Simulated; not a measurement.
# Timings for C2H5KOSn: HF and r²SCAN

C2H5KOSn has 10 atoms, and is taken here as neutral and with spin multiplicity 1. A run at the r²SCAN-D4/def2-SVP level (117 basis functions) took 4.2 s, on 2 threads of an Arm Neoverse V1. Every run below took under ten seconds.

Neighbour distances include: K–Sn 3.22 Å, Sn–C 2.25 Å, K–O 2.30 Å, K–C 3.01 Å. Single points, run with an electronic-structure code. Each one ran with 2 threads of an Arm Neoverse V1.

| Method | Basis | Energy (hartree) | Wall time | Notes |
| --- | --- | --- | --- | --- |
| r²SCAN-D4 | def2-SVP (117 functions) | −968.43188 | 4.2 s | no search from other starts; core potential |
| HF | STO-3G (60 functions) | −6707.94341 | 0.66 s |  |

No cost ratio is given, since the runs differ in settings.

The r²SCAN-D4/def2-SVP run was launched with `dft run input.yaml --threads 2 --pin off --max-ram 4350MiB --events-out events.jsonl --progress --plain --runs-dir runs`.

Each time is the wall time of a single run on a host shared with other jobs, which makes it rough. The program was a development build of December 2026, and later builds may differ in speed. Unless noted, its times include a search for a lower state from other starts. The results hold for the settings shown, and need not be converged.
